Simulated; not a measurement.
Ga16Sb13As3: results and run times by method

The system is a periodic cell of composition Ga16Sb13As3. A run at the HSE06 level (64 atoms, 1×1×1 k mesh) took 73 s, on one NVIDIA GB300 GPU and 8 threads of an Arm Neoverse V2.

Cell: 64 atoms, space group P1, edges of 12.073 Å, angles of 90°, 27.50 Å³ per atom. Single points with forces, populations and analysis of states, run with an electronic-structure code. Settings: a 1×1×1 k mesh; no spin polarisation. Each one ran with one NVIDIA GB300 GPU and 8 threads of an Arm Neoverse V2.

Method  Basis        Gap (eV)  Largest force (eV/Å)  Wall time
r²SCAN  PAW, 500 eV  0.25      0.049                 7.2 s
HSE06   PAW, 420 eV  0.66      0.044                 73 s

No ratio is drawn from the two times, since the runs differ in settings.

Times are wall-clock times, each measured once on a shared host, where other jobs can slow it. Other jobs may have used the GPU too. The times of the program are those of a development build of December 2026. Gaps are read on the k mesh, which can miss the band edges. Results belong to these settings; their convergence is not shown here.
